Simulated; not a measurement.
# C2H6S2W: results and run times by method

C2H6S2W has 11 atoms, and is taken here as neutral and with spin multiplicity 1. A run at the CCSD(T)/def2-SVP level (126 basis functions) finished in 43 s, on 2 threads of an Arm Neoverse V1. Every run below took under a minute.

Neighbour distances: W–S 2.31 to 2.49 Å, W–C 1.74 to 2.10 Å, S–H 1.35 to 1.36 Å, C–H 1.10 to 1.12 Å. Single points, computed with an electronic-structure code. Settings: core potential. Each one ran with 2 threads of an Arm Neoverse V1.
- MP2 (def2-TZVPP, 286 functions; 12 frozen orbitals): 14 s; energy −941.86820 hartree, correlation energy −1.24700 hartree
- CCSD(T) (def2-SVP, 126 functions; 12 frozen orbitals): 43 s; energy −941.22365 hartree, correlation energy −0.99492 hartree

No ratio is drawn from the two times, since the runs differ in settings.

The CCSD(T)/def2-SVP run was launched with `dft run input.yaml --threads 2 --pin off --max-ram 6090MiB --events-out events.jsonl --progress --plain --runs-dir runs`.

Times are wall-clock times, each measured once on a host shared with other jobs, which makes it rough. The times of the program are those of a development build of December 2026. Unless noted, its times include a search for a lower state from other starts. The results hold for the settings shown, and need not be converged.
